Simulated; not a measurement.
# Timings for K2NiH6: PBE and r²SCAN

The system is a crystal of composition K2NiH6. A run at the r²SCAN level (9 atoms, 6×6×6 k mesh) finished in 2.6 min, on 1 thread of an Intel Xeon Platinum 8259CL (Cascade Lake). Every run below took under five minutes.

Cell: 9 atoms, space group Fm-3m, edges of 5.680 Å, angles of 60°, 14.40 Å³ per atom. Single points with forces and stress, computed with an electronic-structure code. Settings: no spin polarisation. Each run used 1 thread of an Intel Xeon Platinum 8259CL (Cascade Lake).
- PBE (plane waves to 420 eV with PAW; 4×4×4 mesh): 2.4 s; gap 3.24 eV, pressure 0.0 GPa, largest force 0.007 eV/Å
- r²SCAN (plane waves to 500 eV with PAW; 6×6×6 mesh; also bands on a path, DOS, Bader charges and populations): 2.6 min; gap 3.68 eV, pressure −1.4 GPa, largest force 0.192 eV/Å

No cost ratio is given, since the runs differ in settings.

The r²SCAN run was launched with `dft run input.yaml --threads 1 --pin off --max-ram 2560MiB --backend cpu --events-out ev --progress --plain --runs-dir out`.

Each time is the wall time of a single run on a host shared with other jobs, which makes it rough. The program was a development build of December 2026, and later builds may differ in speed. Gaps are read on the k mesh, which can miss the band edges. The results hold for the settings shown, and need not be converged.
